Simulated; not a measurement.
# How long does r²SCAN take for CH5AlS2?

CH5AlS2 (SMILES C[S+]1[AlH2-][S]1) has 9 atoms, and is taken here as neutral and with spin multiplicity 1. A run at the r²SCAN-D4/def2-SVP level (93 basis functions) took 6.0 s, on 2 threads of an Intel Xeon at 2.5 GHz (Skylake/Cascade Lake).

Neighbour distances include: S–S 2.10 Å, Al–S 2.22 to 2.43 Å, C–S 1.82 Å, Al–H 1.53 to 1.54 Å. Single points, computed with an electronic-structure code. Hardware for each run: 2 threads of an Intel Xeon at 2.5 GHz (Skylake/Cascade Lake).

| Method | Basis | Energy (hartree) | Wall time | Notes |
| --- | --- | --- | --- | --- |
| r²SCAN-D4 | def2-SVP (93 functions) | −1079.49731 | 6.0 s | no search from other starts |
| HF | STO-3G (37 functions) | −1065.71641 | 1.4 s |  |

No cost ratio is given, since the runs differ in settings.

The r²SCAN-D4/def2-SVP run was launched with `dft run input.yaml --threads 2 --pin off --max-ram 4350MiB --events-out events.jsonl --progress --plain --runs-dir runs`.

Times are wall-clock times, each measured once on a shared host, where other jobs can slow it. The program was a development build of December 2026, and later builds may differ in speed. Unless noted, its times include a search for a lower state from other starts. Results belong to these settings; their convergence is not shown here.
